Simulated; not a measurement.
# The cost of calculations on C3H4F4O

C3H4F4O has 12 atoms, and is taken here with a charge of +1 and with spin multiplicity 2. A run at the B3LYP/pcseg-2 level (296 basis functions) finished in 60 s, on 4 threads of an Arm Neoverse V1. Every run below took under five minutes.

Neighbour distances: C–F 1.33 to 1.38 Å, C–O 1.37 to 1.38 Å, C–C 1.51 Å, C–H 1.09 Å. Single point, run with an electronic-structure code. Settings: 6-31G* (120 functions); unrestricted. ωB97X-V took 33 s on 4 threads of an Arm Neoverse V1. Result: energy −590.66540 hartree.

Another geometry was used too. Neighbour distances: C–O 1.71 to 1.73 Å, C–C 1.89 Å. No bond of normal length joins its 9 pieces, which come within 1.37 Å. The geometry need not be a minimum. Single point with forces, computed with an electronic-structure code. Settings: pcseg-2 (296 functions); unrestricted. B3LYP took 60 s on 4 threads of an Arm Neoverse V1. Result: energy −590.68720 hartree.

The B3LYP/pcseg-2 run was launched with `dft run in.yaml --threads 4 --pin off --events-out ev --progress --plain --max-ram 11315MiB`.

Times are wall-clock times, each measured once on a host shared with other jobs, which makes it rough. The program was a development build of December 2026, and later builds may differ in speed. Unless noted, its times include a search for a lower state from other starts. The results hold for the settings shown, and need not be converged.
